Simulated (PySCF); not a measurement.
# C8H9BO4: results and run times by method

C8H9BO4 (SMILES COC(=O)c1ccccc1B(O)O) has 22 atoms, and is taken here as neutral and with spin multiplicity 1. An NMR calculation at the CAM-B3LYP/6-31G* level (200 basis functions) took 64 s in PySCF, on 1 thread of an Arm Neoverse V1. Every run below took under five minutes.

Neighbour distances include: C–O 1.21 to 1.42 Å, B–O 1.36 Å, C–C 1.38 to 1.47 Å, B–C 1.59 Å. NMR calculation, computed with PySCF 2.14.0 (with in-house routines). Settings: 6-31G* (200 functions); density fitting. CAM-B3LYP took 64 s on 1 thread of an Arm Neoverse V1. Result: mean C shielding 72.2 ppm, mean H shielding 27.06 ppm, HOMO–LUMO gap 8.42 eV.

Another geometry was used too. Neighbour distances include: C–O 1.21 to 1.43 Å, B–O 1.37 Å, C–C 1.38 to 1.48 Å, B–C 1.58 Å. Single point, run with PySCF 2.14.0 (with in-house routines). Settings: 6-31G* (200 functions); density fitting. LC-ωPBE took 57 s on 1 thread of an Arm Neoverse V1. Result: energy −635.69014 hartree, HOMO–LUMO gap 10.86 eV, dipole 3.90 D.

Times are wall-clock times, each measured once on a shared host, where other jobs can slow it. Results belong to these settings; their convergence is not shown here.
